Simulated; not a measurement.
# The cost of calculations on C7H8N

C7H8N (SMILES C=Cc1ccc[nH+]c1) has 16 atoms, and is taken here with a charge of +1 and with spin multiplicity 1. A run at the CCSD(T)/def2-SVP level (152 basis functions) finished in 39 s, on 4 threads of an Arm Neoverse V2.

Neighbour distances: C–N 1.35 Å, C–C 1.34 to 1.47 Å, N–H 1.02 Å, C–H 1.09 Å. Single points, run with an electronic-structure code. Each run used 4 threads of an Arm Neoverse V2.

| Method | Basis | Energy (hartree) | Correlation energy (hartree) | Wall time | Notes |
| --- | --- | --- | --- | --- | --- |
| MP2 | def2-TZVPP (360 functions) | −325.35992 | −1.28987 | 13 s | 8 frozen orbitals |
| CCSD(T) | def2-SVP (152 functions) | −324.88270 | −1.16763 | 39 s | 8 frozen orbitals |

No cost ratio is given, since the runs differ in settings.

Another geometry was used too. Neighbour distances: C–N 1.33 to 1.34 Å, C–C 1.33 to 1.45 Å, N–H 1.02 Å, C–H 1.08 Å. Single point, computed with an electronic-structure code. Settings: def2-SVP (152 functions); no search from other starts. r²SCAN-D4 took 2.2 s on 4 threads of an Arm Neoverse V2. Result: energy −325.62541 hartree.

The CCSD(T)/def2-SVP run was launched with `dft run input.yaml --threads 4 --pin off --max-ram 7830MiB --events-out events.jsonl --progress --plain --runs-dir runs`.

Times are wall-clock times, each measured once on a host shared with other jobs, which makes it rough. The program was a development build of December 2026, and later builds may differ in speed. Unless noted, its times include a search for a lower state from other starts. The results hold for the settings shown, and need not be converged.
